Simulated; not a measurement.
# AlSi2H4F2 at 2 levels of theory: results, times and hardware

AlSi2H4F2 (SMILES [F][Al]([F])[SiH2][SiH2+]) has 9 atoms, and is taken here with a charge of +1 and with spin multiplicity 1. A run at the r²SCAN-D4/def2-SVP level (102 basis functions) finished in 1.9 s, on 2 threads of an Intel Xeon Platinum 8259CL (Cascade Lake).

Neighbour distances: Si–Si 2.41 Å, Al–Si 2.43 Å, Al–F 1.63 to 1.66 Å, Si–H 1.47 to 1.48 Å. Single points, computed with an electronic-structure code. Hardware for each run: 2 threads of an Intel Xeon Platinum 8259CL (Cascade Lake).

| Method | Basis | Energy (hartree) | HOMO–LUMO gap (eV) | Wall time | Notes |
| --- | --- | --- | --- | --- | --- |
| r²SCAN-D4 | def2-SVP (102 functions) | −1022.75061 | 3.58 | 1.9 s | no search from other starts |
| HF | STO-3G (41 functions) | −1008.53058 | – | 0.26 s |  |

No cost ratio is given, since the runs differ in settings.

The r²SCAN-D4/def2-SVP run was launched with `dft run input.yaml --threads 2 --pin off --max-ram 4350MiB --events-out events.jsonl --progress --plain --runs-dir runs`.

Times are wall-clock times, each measured once on a shared host, where other jobs can slow it. The times of the program are those of a development build of December 2026. Unless noted, its times include a search for a lower state from other starts. The results hold for the settings shown, and need not be converged.
